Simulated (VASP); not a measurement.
# What PBE and HSE06 cost for IrClF

The system is a crystal of composition IrClF. A run at the HSE06 level (6 atoms, 3×3×2 k mesh) finished in 17 min in VASP, with 1 MPI rank on an Intel Xeon Platinum 8375C (Ice Lake).

Cell: 6 atoms, space group P4/nmm, edges of 3.663, 3.663 and 6.414 Å, angles of 90°, 14.34 Å³ per atom. Single points with forces and stress, computed with VASP 6.6.1. Settings: plane waves to 520 eV with PAW (Cl, F, Ir); no spin polarisation.
- PBE (9×9×5 mesh): 1.8 min with 1 MPI rank on an AMD EPYC 7R43 (Zen 3); no gap, pressure 9.8 GPa, largest force 3.134 eV/Å
- HSE06 (3×3×2 mesh): 17 min with 1 MPI rank on an Intel Xeon Platinum 8375C (Ice Lake); no gap, pressure 7.2 GPa, largest force 2.430 eV/Å

No ratio is drawn from the two times, since the runs differ in hardware and settings. The forces show that the atoms are well away from equilibrium. The time of HSE06 includes a first step with PBE, which took 12 s.

Each step of the HSE06 run was launched with `mpirun -np 1 vasp_std > vasp.out`.

Times are wall-clock times, each measured once on a shared host, where other jobs can slow it. The 3×3×2 mesh is coarse, and a denser one would cost more. The results hold for the settings shown, and need not be converged.
